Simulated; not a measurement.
CH8SiTe: results and run times by method

CH8SiTe has 11 atoms, and is taken here as neutral and with spin multiplicity 1. A geometry optimisation at the B3LYP-D4/def2-SVPD level (143 basis functions) finished in 3.6 min, on 1 thread of an Arm Neoverse V2.

Neighbour distances at the start: Si–C 1.89 Å, Te–H 1.68 Å, Si–H 1.50 to 1.51 Å, C–H 1.11 Å. No bond of normal length joins CH6Si and H2Te, which come within 3.35 Å. Geometry optimisations, computed with an electronic-structure code. Settings: def2-SVPD (143 functions); core potential. Hardware for each run: 1 thread of an Arm Neoverse V2.

Method    Energy (hartree)  Dipole (D)  Wall time
PBE-D4    −600.05866        0.88        76 s
B3LYP-D4  −600.41754        0.82        3.6 min

No ratio is drawn from the two times, because of possibly different numbers of steps.

The B3LYP-D4 run was launched with:
    dft run input.yaml --threads 1 --pin off --max-ram 2560MiB --backend cpu --events-out ev --progress --plain --runs-dir out

Each time is the wall time of a single run on a shared host, where other jobs can slow it. The times of the program are those of a development build of December 2026. Unless noted, its times include a search for a lower state from other starts. Results belong to these settings; their convergence is not shown here.
